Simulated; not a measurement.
# The cost of calculations on Eu2TaAlO6

The system is a crystal of composition Eu2TaAlO6. A relaxation of cell and atoms at the r²SCAN level (10 atoms, 8×8×8 k mesh) took 52 s, on 8 threads of an AMD EPYC 7R43 (Zen 3). Every run below took under a minute.

Starting cell: 10 atoms, space group Fm-3m, edges of 5.564 Å, angles of 60°, 12.18 Å³ per atom. Relaxations of cell and atoms, run with an electronic-structure code. Further output: populations and fields on a grid. Settings: an 8×8×8 k mesh; spin-polarised.

| Method | Basis | Relaxed volume (Å³/atom) | Gap (eV) | Net moment (μB) | Wall time | Hardware |
| --- | --- | --- | --- | --- | --- | --- |
| PBE | PAW, 420 eV | 12.04 | 0.18 | 14.00 | 46 s | 8 threads, Arm Neoverse V1 |
| r²SCAN | PAW, 500 eV | 11.75 | 0.39 | 14.00 | 52 s | 8 threads, AMD EPYC 7R43 (Zen 3) |

No cost ratio is given, since the runs differ in hardware and settings.

The r²SCAN run was launched with `dft run input.yaml --threads 8 --pin off --max-ram 14336MiB --backend cpu --events-out ev --progress --plain --runs-dir out`.

Each time is the wall time of a single run on a host shared with other jobs, which makes it rough. The times of the program are those of a development build of December 2026. Gaps are read on the k mesh, which can miss the band edges. Some runs may not have reached the lowest state. The results hold for the settings shown, and need not be converged.
